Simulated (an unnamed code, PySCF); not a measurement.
# How long does CCSD(T) take for BSiH3OBrF?

BSiH3OBrF (SMILES O[SiH2]B(F)Br) has 8 atoms, and is taken here as neutral and with spin multiplicity 1. A run at the CCSD(T)/def2-TZVPP level (225 basis functions) needed 2.8 min in the unnamed code, on 4 threads of an Arm Neoverse V1.

Neighbour distances include: B–Br 1.93 Å, Si–O 1.65 Å, B–Si 2.03 Å, B–F 1.31 Å. Single points, computed with the unnamed code. Each one ran with 4 threads of an Arm Neoverse V1.

| Method | Basis | Energy (hartree) | Correlation energy (hartree) | HOMO–LUMO gap (eV) | Dipole (D) | Wall time | Notes |
| --- | --- | --- | --- | --- | --- | --- | --- |
| PBE-D4 | def2-TZVPP (225 functions) | −3064.84662 | – | 4.21 | 0.66 | 2.4 s | also forces |
| r²SCAN-D4 | def2-TZVPP (225 functions) | −3065.46213 | – | 4.75 | 0.58 | 5.5 s | also forces |
| B3LYP-D4 | def2-TZVPP (225 functions) | −3065.66067 | – | 6.05 | 0.60 | 4.7 s | also forces |
| PBE0-D4 | def2-TZVPP (225 functions) | −3064.96901 | – | 6.43 | – | 3.2 s |  |
| ωB97X-V | def2-TZVPP (225 functions) | −3065.24850 | – | 10.98 | – | 8.0 s |  |
| B2PLYP | def2-TZVPP (225 functions) | −3064.96747 | – | – | – | 5.5 s | 17 frozen orbitals |
| MP2 | def2-QZVPP (420 functions) | −3063.73881 | −1.35535 | – | – | 20 s | 17 frozen orbitals |
| CCSD(T) | def2-TZVPP (225 functions) | −3063.35536 | −1.03945 | – | – | 2.8 min | 17 frozen orbitals |

On like hardware and at like settings, r²SCAN-D4/def2-TZVPP took about 2.3 times as long as PBE-D4/def2-TZVPP, and B3LYP-D4/def2-TZVPP about 1.9 times. No ratio to PBE-D4/def2-TZVPP is drawn for the other higher levels, since the runs differ in settings.

Neighbour distances include: B–Br 1.93 Å, Si–O 1.65 Å, B–Si 2.03 Å, B–F 1.31 Å. Single points, computed with PySCF 2.14.0. Hardware for each run: 1 thread of an Intel Xeon Platinum 8488C (Sapphire Rapids).

| Method | Basis | Energy (hartree) | Correlation energy (hartree) | HOMO–LUMO gap (eV) | Dipole (D) | Notes |
| --- | --- | --- | --- | --- | --- | --- |
| PBE | 6-31G** (107 functions) | −3064.39935 | – | 4.30 | 0.64 | also forces |
| TPSS | def2-TZVP (196 functions) | −3065.54384 | – | 4.52 | 0.62 | also forces |
| B3LYP | 6-31G* (98 functions) | −3065.19712 | – | 6.20 | 0.63 | also forces |
| MP2 | 6-31G* (98 functions) | −3062.61644 | −0.75006 | – | – | 17 frozen orbitals; also forces |
| CCSD(T) | STO-3G (45 functions) | −3028.55539 | −0.18115 | – | – | 17 frozen orbitals |

The CCSD(T)/def2-TZVPP run was launched with `dft run in.yaml --threads 4 --pin off --events-out ev --progress --plain --max-ram 10444MiB`.

Each time is the wall time of a single run on a shared host, where other jobs can slow it. The unnamed code was a development build of December 2026, and later builds may differ in speed. Unless noted, its times include a search for a lower state from other starts. Results belong to these settings; their convergence is not shown here.
